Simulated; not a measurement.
# What PBE and PBE0 cost for C2H4CuF

C2H4CuF has 8 atoms, and is taken here as neutral and with spin multiplicity 3, which need not be its ground state. A run at the PBE0-D4/def2-TZVP level (162 basis functions) took 20 s, on 2 threads of an Arm Neoverse V1. Every run below took under a minute.

Neighbour distances: Cu–F 1.76 Å, Cu–C 2.04 to 2.05 Å, C–C 1.38 Å, C–H 1.10 Å. Single points, run with an electronic-structure code. Settings: def2-TZVP (162 functions); unrestricted; no search from other starts. Hardware for each run: 2 threads of an Arm Neoverse V1.

| Method | Energy (hartree) | Wall time | Notes |
| --- | --- | --- | --- |
| PBE-D4 | −1818.51012 | 10 s | started from an earlier run |
| r²SCAN-D4 | −1818.85948 | 13 s | started from an earlier run |
| PBE0-D4 | −1818.52111 | 20 s |  |

No ratio to PBE-D4 is drawn for r²SCAN-D4 or PBE0-D4, because of different settings or a start from an earlier run.

The PBE0-D4 run was launched with `dft run in.yaml --threads 2 --pin off --events-out ev --progress --plain --max-ram 4352MiB`.

Each time is the wall time of a single run on a shared host, where other jobs can slow it. The program was a development build of December 2026, and later builds may differ in speed. The results hold for the settings shown, and need not be converged.
